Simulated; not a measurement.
# What PBE and CCSD(T) cost for C2H7OSi

C2H7OSi (SMILES CC[SiH]O) has 11 atoms, and is taken here as neutral and with spin multiplicity 2. A run at the CCSD(T)/cc-pVDZ level (95 basis functions) finished in 1.8 min, on 1 thread of an Arm Neoverse V2. Every run below took under five minutes.

Neighbour distances include: Si–O 1.66 Å, Si–C 1.87 Å, C–C 1.53 Å, Si–H 1.50 Å. Single points, computed with an electronic-structure code. Settings: cc-pVDZ (95 functions); unrestricted. Each one ran with 1 thread of an Arm Neoverse V2.

| Method | Energy (hartree) | Correlation energy (hartree) | Wall time | Notes |
| --- | --- | --- | --- | --- |
| PBE | −444.77930 | – | 13 s |  |
| SVWN5 | −442.65344 | – | 7.2 s |  |
| r²SCAN | −445.01843 | – | 28 s |  |
| HF | −443.61431 | – | 4.5 s |  |
| B3LYP | −445.15126 | – | 17 s |  |
| PBE0 | −444.83101 | – | 17 s |  |
| MP2 | −444.17535 | −0.56105 | 4.8 s | 8 frozen orbitals |
| CCSD(T) | −444.23990 | −0.62560 | 1.8 min | 8 frozen orbitals |

No ratio to PBE is drawn for the higher levels, because of different settings or searches for a lower state. MP2 gives 90 % of the correlation energy of CCSD(T).

The CCSD(T) run was launched with `dft run input.yaml --threads 1 --pin off --max-ram 2610MiB --events-out events.jsonl --progress --plain --runs-dir runs`.

Times are wall-clock times, each measured once on a shared host, where other jobs can slow it. The program was a development build of December 2026, and later builds may differ in speed. Unless noted, its times include a search for a lower state from other starts. Results belong to these settings; their convergence is not shown here.
